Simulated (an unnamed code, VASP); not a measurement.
# Al31CO48: results and run times by method

The system is a supercell of composition Al31CO48. A run at the HSE06 level (80 atoms, 1×1×1 k mesh) took 53 s in the unnamed code, on one NVIDIA H100 GPU and 4 threads of an AMD EPYC 7R13 (Zen 3), building on an earlier run.

Cell: 80 atoms, edges of 10.361 Å, angles of 55.3°, 8.76 Å³ per atom. Single points with forces, run with the unnamed code. Settings: spin-polarised; total moment held. Each one ran with one NVIDIA H100 GPU and 4 threads of an AMD EPYC 7R13 (Zen 3).

| Method | Basis | k mesh | Gap (eV) | Largest force (eV/Å) | Net moment (μB) | Wall time | Notes |
| --- | --- | --- | --- | --- | --- | --- | --- |
| PBE | PAW (an earlier set), 420 eV | 2×2×2 shifted | 2.07 | 0.045 | 1.00 | 21 s | started from an earlier run; also populations, field gradients and analysis of states |
| r²SCAN | PAW (an earlier set), 500 eV | 1×1×1 | 3.22 | 0.099 | 1.00 | 7.8 s |  |
| HSE06 | PAW (an earlier set), 420 eV | 1×1×1 | 4.03 | 0.334 | 1.00 | 53 s | started from an earlier run; also populations, field gradients and analysis of states |

No ratio to PBE is drawn for r²SCAN or HSE06, since the runs differ in settings.

The cell is the same as above. Single points with forces, stress and populations, computed with VASP 6.6.1. Settings: a 1×1×1 k mesh; spin-polarised; total moment held.

| Method | Basis | Pressure (GPa) | Largest force (eV/Å) | Net moment (μB) | Hardware | Notes |
| --- | --- | --- | --- | --- | --- | --- |
| PBE | PAW (Al, C, O), 520 eV | −0.2 | 0.147 | 1.00 | 1 MPI rank, AMD EPYC 7R13 (Zen 3) | also fields on a grid |
| r²SCAN | PAW (Al, C, O), 580 eV | −8.1 | 0.293 | 1.00 | 1 × NVIDIA H100 + 1 MPI rank, AMD EPYC 7R13 (Zen 3) |  |
| HSE06 | PAW (Al, C, O), 520 eV | −8.4 | 0.176 | 1.00 | 8 MPI ranks, Intel Xeon Platinum 8259CL (Cascade Lake) | PRECFOCK = Fast; also field gradients |

Each step of the HSE06 (VASP) run was launched with `mpirun -np 8 vasp_std > vasp.out`.

Each time is the wall time of a single run on a host shared with other jobs, which makes it rough. Other jobs may have used the GPU too. The unnamed code was a development build of December 2026, and later builds may differ in speed. With spin, its times can include a search for a lower state. Gaps lie between the cell's highest filled and lowest empty level on the k mesh. The 1×1×1 mesh is coarse, and a denser one would cost more. Results belong to these settings; their convergence is not shown here.
